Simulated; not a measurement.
How long does CCSD(T) take for CH9N3Ti?

CH9N3Ti has 14 atoms, and is taken here as neutral and with spin multiplicity 1. A run at the CCSD(T)/def2-SVP level (132 basis functions) needed 53 s, on 2 threads of an Arm Neoverse V1. Every run below took under a minute.

Neighbour distances include: Ti–N 1.90 to 2.20 Å, Ti–C 1.83 Å, Ti–H 2.29 Å, N–H 1.02 Å. Single points, run with an electronic-structure code. Each run used 2 threads of an Arm Neoverse V1.

Method   Basis                       Energy (hartree)  Correlation energy (hartree)  Wall time  Notes
MP2      def2-TZVPP (314 functions)  −1056.26486       −1.30720                      20 s       9 frozen orbitals
CCSD(T)  def2-SVP (132 functions)    −1055.67198       −1.08569                      53 s       9 frozen orbitals

No cost ratio is given, since the runs differ in settings.

The CCSD(T)/def2-SVP run was launched with:
    dft run input.yaml --threads 2 --pin off --max-ram 6090MiB --events-out events.jsonl --progress --plain --runs-dir runs

Each time is the wall time of a single run on a host shared with other jobs, which makes it rough. The times of the program are those of a development build of December 2026. Unless noted, its times include a search for a lower state from other starts. The results hold for the settings shown, and need not be converged.
